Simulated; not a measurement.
# The cost of calculations on In32NO47

The system is a supercell of composition In32NO47 with a charge of −1 per cell. A run at the HSE06 level (80 atoms, 1×1×1 k mesh) needed 17 s, on one NVIDIA H100 GPU and 4 threads of an AMD EPYC 7R13 (Zen 3), building on an earlier run. Every run below took under a minute.

Cell: 80 atoms, edges of 10.289 Å, angles of 90°, 13.61 Å³ per atom. Single points with forces, run with an electronic-structure code. Settings: a 1×1×1 k mesh; no spin polarisation. Each one ran with one NVIDIA H100 GPU and 4 threads of an AMD EPYC 7R13 (Zen 3).

| Method | Basis | Gap (eV) | Largest force (eV/Å) | Wall time | Notes |
| --- | --- | --- | --- | --- | --- |
| PBE | PAW (an earlier set), 420 eV | 0.31 | 0.011 | 2.8 s | started from an earlier run |
| r²SCAN | PAW (an earlier set), 500 eV | 0.69 | 0.106 | 2.7 s |  |
| HSE06 | PAW (an earlier set), 420 eV | 1.53 | 0.182 | 17 s | started from an earlier run; also populations and analysis of states |

No ratio to PBE is drawn for r²SCAN or HSE06, since the runs differ in settings. The gap is 1.22 eV wider with HSE06 than with PBE.

Times are wall-clock times, each measured once on a host shared with other jobs, which makes it rough. Other jobs may have used the GPU too. The times of the program are those of a development build of December 2026. Gaps lie between the cell's highest filled and lowest empty level on the k mesh. Results belong to these settings; their convergence is not shown here.
